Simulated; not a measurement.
# The cost of calculations on C4H11OPSi

C4H11OPSi (SMILES O=P1(C[SiH3])CCC1) has 18 atoms, and is taken here as neutral and with spin multiplicity 1. A run at the r²SCAN-D4/def2-SVP level (161 basis functions) needed 3.9 s, on 4 threads of an Arm Neoverse V1. Every run below took under ten seconds.

Neighbour distances include: P–O 1.47 Å, C–P 1.82 to 1.85 Å, Si–C 1.90 Å, C–C 1.54 Å. Single points, run with an electronic-structure code. Each run used 4 threads of an Arm Neoverse V1.
- r²SCAN-D4 (def2-SVP, 161 functions; no search from other starts): 3.9 s; energy −864.56000 hartree
- HF (STO-3G, 54 functions): 0.51 s; energy −852.29752 hartree

No ratio is drawn from the two times, since the runs differ in settings.

The r²SCAN-D4/def2-SVP run was launched with `dft run input.yaml --threads 4 --pin off --max-ram 7830MiB --events-out events.jsonl --progress --plain --runs-dir runs`.

Each time is the wall time of a single run on a host shared with other jobs, which makes it rough. The times of the program are those of a development build of December 2026. Unless noted, its times include a search for a lower state from other starts. Results belong to these settings; their convergence is not shown here.
